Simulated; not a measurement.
Timings for Si5: PBE, CCSD(T) and more

Si5 has 5 atoms, and is taken here as neutral and with spin multiplicity 3, which need not be its ground state. A run at the CCSD(T)/def2-TZVPP level (210 basis functions) finished in 9.4 min, on 4 threads of an Arm Neoverse V2, building on an earlier run.

Neighbour distances: Si–Si 2.42 to 2.45 Å. Single points, computed with an electronic-structure code. Settings: unrestricted; no search from other starts. Each one ran with 4 threads of an Arm Neoverse V2.

Method     Basis                       Energy (hartree)  Correlation energy (hartree)  Wall time  Notes
PBE-D4     def2-TZVP (185 functions)   −1446.71322       –                             9.0 s      started from an earlier run
r²SCAN-D4  def2-TZVP (185 functions)   −1447.28683       –                             23 s       started from an earlier run
HF         6-31G (65 functions)        −1444.24283       –                             0.70 s
B3LYP-D4   def2-TZVP (185 functions)   −1447.49514       –                             7.0 s      started from an earlier run
BHLYP-D4   def2-TZVP (185 functions)   −1447.39073       –                             10 s       started from an earlier run
PBE0-D4    def2-TZVP (185 functions)   −1446.82324       –                             6.5 s      started from an earlier run
MP2        def2-TZVP (185 functions)   −1445.08939       −0.53894                      6.0 s      25 frozen orbitals; started from an earlier run
CCSD(T)    def2-TZVPP (210 functions)  −1445.16621       −0.61547                      9.4 min    25 frozen orbitals; started from an earlier run

No ratio to PBE-D4/def2-TZVP is drawn for the higher levels, because of different settings or a start from an earlier run. ⟨S²⟩ of the unrestricted determinant reaches 2.25, against 2.00 for a pure spin state. The T1 diagnostic reaches 0.047, so coupled cluster is less dependable here than usual.

The CCSD(T)/def2-TZVPP run was launched with:
    dft run in.yaml --threads 4 --pin off --events-out ev --progress --plain --max-ram 4787MiB

Times are wall-clock times, each measured once on a host shared with other jobs, which makes it rough. The times of the program are those of a development build of December 2026. The results hold for the settings shown, and need not be converged.
